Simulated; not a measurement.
# AgInTe2 at 3 levels of theory: results, times and hardware

The system is a crystal of composition AgInTe2. A run at the HSE06 level (4 atoms, 4×4×2 k mesh) needed 64 s, on 4 threads of an Arm Neoverse N1. Every run below took under five minutes.

Cell: 4 atoms, space group P-4m2, edges of 4.554, 4.554 and 6.569 Å, angles of 90°, 34.06 Å³ per atom. Single points with forces and stress, run with an electronic-structure code. Settings: no spin polarisation.
- PBE (plane waves to 420 eV with PAW; 4×4×4 mesh): 3.9 s on 4 threads of an Arm Neoverse N1; no gap, pressure 1.3 GPa, largest force 0.131 eV/Å
- r²SCAN (plane waves to 500 eV with PAW; 6×6×4 mesh; also bands on a path): 21 s on 2 threads of an Arm Neoverse V1; gap 0.25 eV, pressure 0.0 GPa, largest force 0.001 eV/Å
- HSE06 (plane waves to 420 eV with PAW; 4×4×2 mesh): 64 s on 4 threads of an Arm Neoverse N1; gap 0.66 eV, pressure 0.1 GPa, largest force 0.144 eV/Å

No ratio to PBE is drawn for r²SCAN or HSE06, since the runs differ in hardware or settings.

The HSE06 run was launched with `dft run input.yaml --threads 4 --pin off --max-ram 3686MiB --backend cpu --events-out ev --progress --plain --runs-dir out`.

Times are wall-clock times, each measured once on a shared host, where other jobs can slow it. The times of the program are those of a development build of December 2026. Gaps are read on the k mesh, which can miss the band edges. The results hold for the settings shown, and need not be converged.
